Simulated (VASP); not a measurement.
# Zn16SeS15: results and run times by method

The system is a supercell of composition Zn16SeS15. A run at the r²SCAN level (32 atoms, 3×3×2 k mesh) took 4.0 min in VASP, on one NVIDIA H100 GPU and 4 MPI ranks on an AMD EPYC 7R13 (Zen 3).

Cell: 32 atoms, edges of 7.645, 7.645 and 12.520 Å, angles of 90°, 90° and 120°, 19.81 Å³ per atom. Single points with forces and stress, computed with VASP 6.6.1. Settings: a 3×3×2 k mesh; no spin polarisation.

| Method | Basis | Gap (eV) | Pressure (GPa) | Largest force (eV/Å) | Wall time | Hardware | Notes |
| --- | --- | --- | --- | --- | --- | --- | --- |
| PBE | PAW (S, Se, Zn), 400 eV | 2.07 | 2.0 | 0.007 | 12 min | 1 MPI rank, Intel Xeon |  |
| r²SCAN | PAW (S, Se, Zn), 440 eV | 2.64 | −0.3 | 0.032 | 4.0 min | 1 × NVIDIA H100 + 4 MPI ranks, AMD EPYC 7R13 (Zen 3) | also field gradients |

No ratio is drawn from the two times, since the runs differ in hardware and settings. The time of r²SCAN includes a first step with PBE, which took 2.0 min. A busy host probably lengthened the run of r²SCAN.

Each step of the r²SCAN run was launched with `mpirun -np 4 vasp_std > vasp.out`.

Times are wall-clock times, each measured once on a shared host, where other jobs can slow it. Other jobs may have used the GPU too. Gaps lie between the cell's highest filled and lowest empty level on the k mesh. Results belong to these settings; their convergence is not shown here.
